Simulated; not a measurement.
# What PBE and HSE06 cost for GaAl7N8

The system is a periodic cell of composition GaAl7N8. A run at the HSE06 level (32 atoms, 6×6×1 k mesh) took 63 s, on 16 threads of an Intel Xeon Platinum 8259CL (Cascade Lake). Every run below took under five minutes.

Cell: 32 atoms, space group P3m1, edges of 3.130, 3.130 and 40.456 Å, angles of 90°, 90° and 120°, 10.72 Å³ per atom. Single points, computed with an electronic-structure code. Settings: plane waves to 420 eV with PAW (an earlier set); no spin polarisation. Hardware for each run: 16 threads of an Intel Xeon Platinum 8259CL (Cascade Lake).
- PBE (8×8×1 mesh): 4.7 s; gap 2.89 eV
- HSE06 (6×6×1 mesh): 63 s; gap 4.17 eV

No cost ratio is given, since the runs differ in settings.

The HSE06 run was launched with `dft run input.yaml --threads 16 --pin off --max-ram 49152MiB --backend cpu --events-out ev --progress --plain --runs-dir out`.

Each time is the wall time of a single run on a shared host, where other jobs can slow it. The times of the program are those of a development build of December 2026. Gaps are read on the k mesh, which can miss the band edges. Results belong to these settings; their convergence is not shown here.
